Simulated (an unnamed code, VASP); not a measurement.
Ba3In2O5Cl2: results and run times by method

The system is a crystal of composition Ba3In2O5Cl2. A run at the HSE06 level (12 atoms, 4×4×4 k mesh) finished in 3.3 min in the unnamed code, on 4 threads of an AMD EPYC 9R45 (Zen 5).

Cell: 12 atoms, space group I4/mmm, edges of 12.916 Å, angles of 161°, 161° and 26.9°, 18.95 Å³ per atom. Single points with forces, stress, DOS, Bader charges, populations and fields on a grid, run with the unnamed code. Settings: no spin polarisation. Each one ran with 4 threads of an AMD EPYC 9R45 (Zen 5).

Method  Basis                         k mesh  Gap (eV)  Pressure (GPa)  Largest force (eV/Å)  Wall time  Notes
r²SCAN  PAW (an earlier set), 500 eV  8×8×8   2.18      0.0             0.007                 32 s       also bands on a path
HSE06   PAW (an earlier set), 420 eV  4×4×4   2.92      −0.4            0.119                 3.3 min    also bands on a path
PBE0    PAW (an earlier set), 420 eV  4×4×4   3.63      −0.5            0.111                 67 s

No ratio to r²SCAN is drawn for HSE06 or PBE0, since the runs differ in settings.

Starting cell: 12 atoms, space group I4/mmm, edges of 12.819 Å, angles of 161°, 161° and 27°, 18.64 Å³ per atom. Relaxation of cell and atoms, computed with the unnamed code. Settings: plane waves to 500 eV with PAW (an earlier set); a 6×6×6 k mesh; no spin polarisation. r²SCAN took 25 s on 4 threads of an AMD EPYC 9R45 (Zen 5). Result: relaxed volume 18.95 Å³/atom, gap 2.18 eV.

Another cell: 12 atoms, space group I4/mmm, edges of 4.296, 4.296 and 13.000 Å, angles of 80.5°, 80.5° and 90°, 19.44 Å³ per atom. Single point with forces and stress, computed with VASP 6.6.1. Settings: plane waves to 520 eV with PAW (Ba_sv, Cl, In_d, O); a 4×4×2 shifted k mesh; no spin polarisation. RPBE result: gap 1.62 eV, pressure 3.8 GPa, largest force 0.242 eV/Å.

A busy host probably lengthened the run of RPBE.

The HSE06 run was launched with:
    dft run input.yaml --threads 4 --pin off --max-ram 10240MiB --backend cpu --events-out ev --progress --plain --runs-dir out

Each time is the wall time of a single run on a shared host, where other jobs can slow it. The times of the unnamed code are those of a development build of December 2026. Gaps are read on the k mesh, which can miss the band edges. The results hold for the settings shown, and need not be converged.
